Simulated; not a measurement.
# NHSe: results and run times by method

NHSe has 3 atoms, and is taken here as neutral and with spin multiplicity 1. A run at the CCSD(T)/def2-QZVPP level (176 basis functions) needed 33 s, on 1 thread of an Arm Neoverse V1. Every run below took under five minutes.

Neighbour distances: N–Se 1.71 Å, N–H 1.03 Å. Single points, computed with an electronic-structure code. Settings: def2-QZVPP (176 functions). Each one ran with 1 thread of an Arm Neoverse V1.

| Method | Energy (hartree) | Correlation energy (hartree) | Wall time | Notes |
| --- | --- | --- | --- | --- |
| BLYP | −2456.95135 | – | 27 s | unrestricted |
| PBE | −2456.49720 | – | 27 s | unrestricted |
| B97M-V | −2456.45905 | – | 2.0 min | unrestricted |
| r²SCAN | −2456.86904 | – | 69 s | unrestricted |
| HF | −2454.88434 | – | 50 s | unrestricted |
| B3LYP | −2456.95005 | – | 26 s | unrestricted |
| PBE0 | −2456.56125 | – | 38 s | unrestricted |
| ωB97M-V | −2456.75336 | – | 99 s | unrestricted |
| B2PLYP | −2456.46118 | – | 82 s | 15 frozen orbitals; unrestricted |
| CCSD(T) | −2455.28569 | −0.42410 | 33 s | 15 frozen orbitals |

No ratio to PBE is drawn for the higher levels, because of different settings or searches for a lower state. ⟨S²⟩ of the unrestricted determinant reaches 0.91, against 0.00 for a pure spin state.

The CCSD(T) run was launched with `dft run in.yaml --threads 1 --pin off --events-out ev --progress --plain --max-ram 2393MiB`.

Times are wall-clock times, each measured once on a shared host, where other jobs can slow it. The times of the program are those of a development build of December 2026. Unless noted, its times include a search for a lower state from other starts. Results belong to these settings; their convergence is not shown here.
